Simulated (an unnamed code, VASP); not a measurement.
# The cost of calculations on Mo17InS35

The system is a supercell of composition Mo17InS35 with a charge of +1 per cell. A run at the r²SCANh level (53 atoms, 1×1×1 k mesh) finished in 14 min in VASP, on one NVIDIA H100 GPU and 4 MPI ranks on an AMD EPYC 7R13 (Zen 3).

Cell: 53 atoms, edges of 9.367, 9.367 and 12.083 Å, angles of 90°, 90° and 120°, 17.32 Å³ per atom. Single points with forces and stress, computed with VASP 6.6.1. Settings: a 1×1×1 k mesh; no spin polarisation.
- PBE (plane waves to 400 eV with PAW (In_d, Mo_sv, S)): 6.7 min with 1 MPI rank on an Intel Xeon; largest force 0.026 eV/Å
- r²SCANh (plane waves to 440 eV with PAW (In_d, Mo_sv, S); PRECFOCK = Fast): 14 min on one NVIDIA H100 GPU and 4 MPI ranks on an AMD EPYC 7R13 (Zen 3); largest force 0.458 eV/Å

No cost ratio is given, since the runs differ in hardware and settings. The time of r²SCANh includes a first step with PBE, which took 3.0 min. A busy host probably lengthened the run of r²SCANh.

Cell: 53 atoms, edges of 9.367, 9.367 and 12.083 Å, angles of 90°, 90° and 120°, 17.32 Å³ per atom. Its atoms' positions may differ from those above. Single points with forces, run with the unnamed code. Settings: no spin polarisation. Each run used one NVIDIA H100 GPU and 2 threads of an AMD EPYC 7R13 (Zen 3).
- PBE (plane waves to 420 eV with PAW (an earlier set); 2×2×2 shifted mesh): gap 0.20 eV, largest force 0.722 eV/Å
- r²SCAN (plane waves to 500 eV with PAW (an earlier set); 1×1×1 shifted mesh): gap 0.45 eV, largest force 0.246 eV/Å

Each step of the r²SCANh run was launched with `mpirun -np 4 vasp_gam > vasp.out`.

Each time is the wall time of a single run on a shared host, where other jobs can slow it. Other jobs may have used the GPU too. The unnamed code was a development build of December 2026. Gaps lie between the cell's highest filled and lowest empty level on the k mesh. The 1×1×1 mesh is coarse, and a denser one would cost more. The results hold for the settings shown, and need not be converged.
